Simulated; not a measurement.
# How long does CCSD(T) take for Bi3?

Bi3 has 3 atoms, and is taken here as neutral and with spin multiplicity 4, which need not be its ground state. A run at the CCSD(T)/def2-SVP level (78 basis functions) took 6.0 s, on 4 threads of an Arm Neoverse V1, building on an earlier run.

Neighbour distances: Bi–Bi 3.04 Å. Single points, run with an electronic-structure code. Settings: unrestricted; no search from other starts; core potential; started from an earlier run. Hardware for each run: 4 threads of an Arm Neoverse V1.

| Method | Basis | Energy (hartree) | Correlation energy (hartree) | Wall time | Notes |
| --- | --- | --- | --- | --- | --- |
| PBE-D4 | def2-TZVP (150 functions) | −644.05640 | – | 2.5 s |  |
| revPBE-D4 | def2-TZVP (150 functions) | −644.20568 | – | 2.5 s |  |
| r²SCAN-D4 | def2-TZVP (150 functions) | −644.26939 | – | 6.0 s |  |
| HSE06-D4 | def2-TZVP (150 functions) | −643.97663 | – | 3.7 s |  |
| PBE0-D4 | def2-TZVP (150 functions) | −643.97794 | – | 3.5 s |  |
| ωB97M-V | def2-TZVP (150 functions) | −643.75256 | – | 36 s |  |
| MP2 | def2-TZVP (150 functions) | −641.99179 | −1.22853 | 3.6 s | 12 frozen orbitals |
| RPA@PBE | def2-TZVP (150 functions) | −642.22811 | −1.51008 | 5.5 s | 12 frozen orbitals |
| CCSD(T) | def2-SVP (78 functions) | −641.06219 | −0.31561 | 6.0 s | 12 frozen orbitals |

No ratio to PBE-D4/def2-TZVP is drawn for the higher levels, because of different settings or a start from an earlier run.

The CCSD(T)/def2-SVP run was launched with `dft run in.yaml --threads 4 --pin off --events-out ev --progress --plain --max-ram 3916MiB`.

Each time is the wall time of a single run on a shared host, where other jobs can slow it. The program was a development build of December 2026, and later builds may differ in speed. The results hold for the settings shown, and need not be converged.
